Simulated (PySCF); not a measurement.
# Timings for C8H9N: HSE06 and PBE0

C8H9N (SMILES CC#CCn1cccc1) has 18 atoms, and is taken here as neutral and with spin multiplicity 1. An NMR calculation at the PBE0/pcSseg-1 level (198 basis functions) took 29 s in PySCF, on 1 thread of an Arm Neoverse V1. Every run below took under a minute.

Neighbour distances: C–N 1.36 to 1.44 Å, C–C 1.20 to 1.46 Å, C–H 1.07 to 1.10 Å. NMR calculations, computed with PySCF 2.14.0 (with in-house routines). Settings: density fitting. Hardware for each run: 1 thread of an Arm Neoverse V1.
- HSE06 (STO-3G, 54 functions): 14 s; mean C shielding 162.5 ppm, mean H shielding 29.34 ppm, HOMO–LUMO gap 7.36 eV
- PBE0 (pcSseg-1, 198 functions; continuum solvent, chloroform): 29 s; mean C shielding 100.3 ppm, mean H shielding 27.00 ppm, HOMO–LUMO gap 6.95 eV

No cost ratio is given, since the runs differ in settings.

Times are wall-clock times, each measured once on a shared host, where other jobs can slow it. The results hold for the settings shown, and need not be converged.
